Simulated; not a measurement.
# The cost of calculations on C4H2F4

C4H2F4 has 10 atoms, and is taken here with a charge of +1 and with spin multiplicity 2. A run at the ωB97X-V/def2-SVPD level (188 basis functions) needed 16 s, on 4 threads of an Intel Xeon 6975P-C (Granite Rapids). Every run below took under a minute.

Neighbour distances: C–F 1.33 to 1.38 Å, C–C 1.20 to 1.46 Å, C–H 1.09 Å. Single points with forces, run with an electronic-structure code. Hardware for each run: 4 threads of an Intel Xeon 6975P-C (Granite Rapids).
- r²SCANh (def2-mTZVPP, 182 functions; unrestricted): 6.0 s; energy −552.45222 hartree
- ωB97X-V (def2-SVPD, 188 functions; restricted open-shell; density fitting): 16 s; energy −551.93781 hartree

No ratio is drawn from the two times, since the runs differ in settings.

The ωB97X-V/def2-SVPD run was launched with `dft run in.yaml --threads 4 --pin off --events-out ev --progress --plain --max-ram 11315MiB`.

Times are wall-clock times, each measured once on a shared host, where other jobs can slow it. The program was a development build of December 2026, and later builds may differ in speed. Unless noted, its times include a search for a lower state from other starts. The results hold for the settings shown, and need not be converged.
